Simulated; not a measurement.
# NiCl2 at 3 levels of theory: results, times and hardware

NiCl2 has 3 atoms, and is taken here with a charge of +1 and with spin multiplicity 4, which need not be its ground state. A run at the PBE0-D4/def2-TZVP level (119 basis functions) needed 1.9 min, on 2 threads of an AMD EPYC 7R43 (Zen 3). Every run below took under five minutes.

Neighbour distances: Ni–Cl 2.05 Å. Single points, computed with an electronic-structure code. Settings: def2-TZVP (119 functions); unrestricted. Hardware for each run: 2 threads of an AMD EPYC 7R43 (Zen 3).

| Method | Energy (hartree) | Wall time | Notes |
| --- | --- | --- | --- |
| PBE-D4 | −2427.86833 | 3.2 s | no search from other starts; started from an earlier run |
| r²SCAN-D4 | −2428.39221 | 80 s | no search from other starts; started from an earlier run |
| PBE0-D4 | −2427.90447 | 1.9 min |  |

No ratio to PBE-D4 is drawn for r²SCAN-D4 or PBE0-D4, because of different settings or a start from an earlier run.

The PBE0-D4 run was launched with `dft run in.yaml --threads 2 --pin off --events-out ev --progress --plain --max-ram 4352MiB`.

Times are wall-clock times, each measured once on a host shared with other jobs, which makes it rough. The program was a development build of December 2026, and later builds may differ in speed. Unless noted, its times include a search for a lower state from other starts. The results hold for the settings shown, and need not be converged.
